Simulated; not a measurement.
# Ba8CaHf7O24 at 2 levels of theory: results, times and hardware

The system is a supercell of composition Ba8CaHf7O24 with a charge of −1 per cell. A run at the HSE06 level (40 atoms, 1×1×1 shifted k mesh) finished in 22 s, on one NVIDIA GB200 GPU and 8 threads of an Arm Neoverse V2. Every run below took under a minute.

Cell: 40 atoms, edges of 8.315 Å, angles of 90°, 14.37 Å³ per atom. Single point with forces, populations and analysis of states, run with an electronic-structure code. Settings: plane waves to 420 eV with PAW; a 1×1×1 shifted k mesh; spin-polarised; symmetry off. HSE06 took 22 s on one NVIDIA GB200 GPU and 8 threads of an Arm Neoverse V2. Result: gap 0.56 eV, largest force 0.106 eV/Å, net moment 1.00 μB.

At one k point in this cell, the results of HSE06 may be off.

Starting cell: 40 atoms, edges of 8.315 Å, angles of 90°, 14.37 Å³ per atom. Its atoms' positions may differ from those above. Relaxation of the atoms, computed with an electronic-structure code. Further output: populations. Settings: plane waves to 420 eV with PAW; a 1×1×1 shifted k mesh; spin-polarised; symmetry off. PBEsol took 11 s on one NVIDIA GB200 GPU and 8 threads of an Arm Neoverse V2. Result: gap 0.05 eV, net moment 1.00 μB.

The HSE06 run was launched with `dft run in.yaml --threads 8 --pin off --max-ram 118750MiB --runs-dir r --events-out ev --progress --plain --backend cuda --devices 0, --max-vram 170GiB`.

Times are wall-clock times, each measured once on a shared host, where other jobs can slow it. Other jobs may have used the GPU too. The program was a development build of December 2026, and later builds may differ in speed. With spin, its times can include a search for a lower state. Gaps lie between the cell's highest filled and lowest empty level on the k mesh. The 1×1×1 mesh is coarse, and a denser one would cost more. The results hold for the settings shown, and need not be converged.
